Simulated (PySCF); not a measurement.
C3H9AlF2OS: results and run times by method

C3H9AlF2OS (SMILES C[S+](C)[AlH2-][O]C(F)F) has 17 atoms, and is taken here as neutral and with spin multiplicity 1. An NMR calculation at the PBE0/pcSseg-1 level (195 basis functions) needed 35 s in PySCF, on 1 thread of an Intel Xeon Platinum 8488C (Sapphire Rapids).

Neighbour distances include: Al–S 2.47 Å, C–S 1.81 Å, Al–O 1.68 Å, C–F 1.36 to 1.37 Å. NMR calculations, run with PySCF 2.14.0 (with in-house routines). Settings: density fitting. Each one ran with 1 thread of an Intel Xeon Platinum 8488C (Sapphire Rapids).

Method  Basis                     Mean C shielding (ppm)  Mean H shielding (ppm)  HOMO–LUMO gap (eV)  Wall time  Notes
KT3     cc-pVDZ (165 functions)   142.9                   28.64                   5.48                33 s
PBE0    pcSseg-1 (195 functions)  131.6                   28.49                   7.69                35 s       also field gradients

No cost ratio is given, since the runs differ in settings.

Each time is the wall time of a single run on a shared host, where other jobs can slow it. The results hold for the settings shown, and need not be converged.
